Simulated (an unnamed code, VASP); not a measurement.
# ZrAg2: results and run times by method

The system is a crystal of composition ZrAg2. A relaxation of cell and atoms at the r²SCAN+rVV10 level (3 atoms, 12×12×4 k mesh) took 31 min in VASP, with 1 MPI rank on an Intel Xeon.

Starting cell: 3 atoms, space group P-6m2, edges of 2.896, 2.896 and 7.815 Å, angles of 90°, 90° and 120°, 18.92 Å³ per atom. Relaxation of cell and atoms, computed with VASP 6.6.1. Settings: plane waves to 550 eV with PAW (Ag, Zr_sv); a 12×12×4 k mesh; no spin polarisation. r²SCAN+rVV10 took 31 min with 1 MPI rank on an Intel Xeon. Result: relaxed volume 19.46 Å³/atom, no gap.

The time of r²SCAN+rVV10 includes a first relaxation with PBE, which took 6.1 min.

Starting cell: 3 atoms, space group P-6m2, edges of 2.289, 2.289 and 12.463 Å, angles of 90°, 90° and 120°, 18.85 Å³ per atom. Relaxation of cell and atoms, run with the unnamed code. Settings: plane waves to 420 eV with PAW; a 9×9×2 k mesh; no spin polarisation; PBEsol. Result: relaxed volume 18.92 Å³/atom, no gap.

Each step of the r²SCAN+rVV10 run was launched with `mpirun -np 1 vasp_std > vasp.out`.

Each time is the wall time of a single run on a host shared with other jobs, which makes it rough. The unnamed code was a development build of December 2026. Results belong to these settings; their convergence is not shown here.
